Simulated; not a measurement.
# Timings for Si32O: PBE, HSE06 and more

The system is a supercell of composition Si32O with a charge of +1 per cell. A run at the HSE06 level (33 atoms, 1×1×1 shifted k mesh) took 65 s, on 8 threads of an Arm Neoverse V1, building on an earlier run.

Cell: 33 atoms, edges of 9.474 Å, angles of 109.5°, 19.84 Å³ per atom. Single points with forces, computed with an electronic-structure code. Settings: a 1×1×1 shifted k mesh; spin-polarised; total moment held. Hardware for each run: 8 threads of an Arm Neoverse V1.

| Method | Basis | Gap (eV) | Largest force (eV/Å) | Net moment (μB) | Wall time | Notes |
| --- | --- | --- | --- | --- | --- | --- |
| PBE | PAW (an earlier set), 550 eV | 0.11 | 0.017 | 1.00 | 9.9 s |  |
| r²SCAN | PAW (an earlier set), 500 eV | 0.16 | 0.474 | 1.00 | 16 s |  |
| HSE06 | PAW (an earlier set), 420 eV | 0.48 | 0.555 | 1.00 | 65 s | started from an earlier run; also populations, field gradients and analysis of states |

No ratio to PBE is drawn for r²SCAN or HSE06, since the runs differ in settings. At one k point in this cell, the results of HSE06 may be off.

The HSE06 run was launched with `dft run input.yaml --threads 8 --pin off --max-ram 18841MiB --backend cpu --events-out ev --progress --plain --runs-dir out`.

Times are wall-clock times, each measured once on a shared host, where other jobs can slow it. The times of the program are those of a development build of December 2026. With spin, its times can include a search for a lower state. Gaps lie between the cell's highest filled and lowest empty level on the k mesh. The 1×1×1 mesh is coarse, and a denser one would cost more. The results hold for the settings shown, and need not be converged.
